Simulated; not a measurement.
# How long does CCSD(T) take for C2H11AlOSi?

C2H11AlOSi has 16 atoms, and is taken here as neutral and with spin multiplicity 1. A run at the CCSD(T)/def2-TZVPP level (331 basis functions) took 3.9 min, on 8 threads of an Arm Neoverse V2.

Neighbour distances include: Al–O 1.71 Å, Al–C 1.95 to 1.96 Å, Si–H 1.48 to 1.50 Å, O–H 0.96 Å. No bond of normal length joins C2H7AlO and SiH4, which come within 2.25 Å. The geometry need not be a minimum. Single points, run with an electronic-structure code. Hardware for each run: 8 threads of an Arm Neoverse V2.

| Method | Basis | Energy (hartree) | Correlation energy (hartree) | HOMO–LUMO gap (eV) | Wall time | Notes |
| --- | --- | --- | --- | --- | --- | --- |
| LDA | def2-TZVPP (331 functions) | −686.53474 | – | – | 1.1 s |  |
| PBE-D4 | def2-TZVPP (331 functions) | −689.62495 | – | – | 1.6 s |  |
| B97M-V | def2-TZVPP (331 functions) | −689.96471 | – | – | 7.0 s |  |
| r²SCAN-D4 | def2-TZVPP (331 functions) | −689.97479 | – | – | 3.2 s |  |
| HF | STO-3G (44 functions) | −679.72254 | – | – | 0.10 s |  |
| B3LYP-D4 | def2-TZVPP (331 functions) | −690.19579 | – | – | 2.2 s |  |
| PBE0-D4 | def2-TZVPP (331 functions) | −689.69839 | – | 7.48 | 2.6 s |  |
| ωB97M-V | def2-TZVPP (331 functions) | −689.98745 | – | – | 6.5 s |  |
| B2PLYP | def2-TZVPP (331 functions) | −689.74650 | – | – | 4.5 s | 13 frozen orbitals |
| MP2 | def2-QZVPP (641 functions) | −688.91322 | −0.89313 | – | 22 s | 13 frozen orbitals |
| RPA@PBE | def2-TZVPP (331 functions) | −689.39038 | −1.45695 | – | 5.5 s | 13 frozen orbitals |
| CCSD(T) | def2-TZVPP (331 functions) | −688.92623 | −0.93053 | – | 3.9 min | 13 frozen orbitals |

With matching settings and hardware, B2PLYP/def2-TZVPP took about 2.7 times as long as PBE-D4/def2-TZVPP, RPA@PBE/def2-TZVPP about 3.3 times and CCSD(T)/def2-TZVPP about 140 times. No ratio to PBE-D4/def2-TZVPP is drawn for MP2/def2-QZVPP, since the runs differ in settings.

The CCSD(T)/def2-TZVPP run was launched with `dft run in.yaml --threads 8 --pin off --events-out ev --progress --plain --max-ram 19148MiB`.

Times are wall-clock times, each measured once on a host shared with other jobs, which makes it rough. The times of the program are those of a development build of December 2026. Unless noted, its times include a search for a lower state from other starts. Results belong to these settings; their convergence is not shown here.
